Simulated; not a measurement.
Timings for C2H2Al2F: HF and r²SCAN

C2H2Al2F (SMILES [F][Al]1[CH]=[C][AlH]1) has 7 atoms, and is taken here as neutral and with spin multiplicity 2. A run at the r²SCAN-D4/def2-SVP level (88 basis functions) took 2.9 s, on 2 threads of an Intel Xeon at 2.7 GHz. Every run below took under ten seconds.

Neighbour distances include: Al–Al 2.57 Å, Al–F 1.67 Å, Al–C 1.99 to 2.37 Å, C–C 1.26 Å. Single points, run with an electronic-structure code. Settings: unrestricted. Hardware for each run: 2 threads of an Intel Xeon at 2.7 GHz.

Method     Basis                    Energy (hartree)  Wall time  Notes
r²SCAN-D4  def2-SVP (88 functions)  −661.62086        2.9 s      no search from other starts
HF         STO-3G (35 functions)    −651.86779        0.71 s

No ratio is drawn from the two times, since the runs differ in settings. ⟨S²⟩ of the unrestricted determinant reaches 1.12, against 0.75 for a pure spin state.

The r²SCAN-D4/def2-SVP run was launched with:
    dft run input.yaml --threads 2 --pin off --max-ram 4350MiB --events-out events.jsonl --progress --plain --runs-dir runs

Each time is the wall time of a single run on a host shared with other jobs, which makes it rough. The program was a development build of December 2026, and later builds may differ in speed. Unless noted, its times include a search for a lower state from other starts. Results belong to these settings; their convergence is not shown here.
